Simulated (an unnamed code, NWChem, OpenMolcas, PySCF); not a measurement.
# The cost of calculations on C2H4F2

C2H4F2 has 8 atoms, and is taken here with a charge of +1 and with spin multiplicity 2. A run at the CCSD(T)/def2-TZVPP level (180 basis functions) took 2.6 min in the unnamed code, on 4 threads of an Arm Neoverse V2. Every run below took under five minutes.

Neighbour distances: C–F 1.38 Å, C–C 1.50 Å, C–H 1.09 to 1.10 Å. Single points, computed with the unnamed code. Settings: unrestricted.

| Method | Basis | Energy (hartree) | Correlation energy (hartree) | Wall time | Hardware | Notes |
| --- | --- | --- | --- | --- | --- | --- |
| PBE-D4 | def2-TZVPP (180 functions) | −277.69386 | – | 3.8 s | 4 threads, Arm Neoverse V2 |  |
| r²SCAN-D4 | def2-TZVPP (180 functions) | −277.84785 | – | 7.0 s | 4 threads, Arm Neoverse V2 |  |
| HF | def2-SVPD (118 functions) | −276.26457 | – | 12 s | 1 thread, AMD EPYC 9R45 (Zen 5) |  |
| B3LYP-D4 | def2-TZVPP (180 functions) | −277.97770 | – | 3.2 s | 4 threads, Arm Neoverse V2 |  |
| PBE0-D4 | def2-TZVPP (180 functions) | −277.68324 | – | 3.2 s | 4 threads, Arm Neoverse V2 |  |
| ωB97M-V | def2-TZVPP (180 functions) | −277.86768 | – | 14 s | 4 threads, Arm Neoverse V2 |  |
| B2PLYP | def2-TZVPP (180 functions) | −277.78260 | – | 6.0 s | 4 threads, Arm Neoverse V2 | 4 frozen orbitals |
| MP2 | def2-QZVPP (348 functions) | −277.46272 | −0.85732 | 59 s | 4 threads, Arm Neoverse V2 | 4 frozen orbitals |
| CCSD(T) | def2-TZVPP (180 functions) | −277.47633 | −0.88326 | 2.6 min | 4 threads, Arm Neoverse V2 | 4 frozen orbitals |

No ratio to PBE-D4/def2-TZVPP is drawn for the higher levels, because of different settings or searches for a lower state. The T1 diagnostic reaches 0.089, so coupled cluster is less dependable here than usual.

The geometry is the same as above. Single points, computed with PySCF 2.14.0. Settings: def2-SVPD (118 functions); unrestricted.

| Method | Energy (hartree) | Notes |
| --- | --- | --- |
| revPBE | −277.58446 |  |
| r²SCAN | −277.52392 |  |
| PBE0 | −277.36534 |  |
| B2PLYP | −277.41336 | 4 frozen orbitals |

The geometry is the same as above. Single points, computed with OpenMolcas 26.06. Settings: def2-SVPD (118 functions); unrestricted. Hardware for each run: 1 thread of an Arm Neoverse V2.

| Method | Energy (hartree) |
| --- | --- |
| PBE | −277.37691 |
| r²SCAN | −277.52391 |
| HF | −276.26099 |
| PBE0 | −277.36534 |

The geometry is the same as above. Single points, computed with NWChem 7.3.0. Settings: def2-SVPD (118 functions); unrestricted.

| Method | Energy (hartree) | Correlation energy (hartree) | Notes |
| --- | --- | --- | --- |
| PBE | −277.36352 | – |  |
| r²SCAN | −277.50855 | – |  |
| HF | −276.26099 | – |  |
| B3LYP | −277.65387 | – |  |
| MP2 | −276.94125 | −0.68027 | 4 frozen orbitals |

The CCSD(T)/def2-TZVPP run was launched with `dft run in.yaml --threads 4 --pin off --events-out ev --progress --plain --max-ram 10444MiB`.

Times are wall-clock times, each measured once on a host shared with other jobs, which makes it rough. The times of the unnamed code are those of a development build of December 2026. Unless noted, its times include a search for a lower state from other starts. Results belong to these settings; their convergence is not shown here.
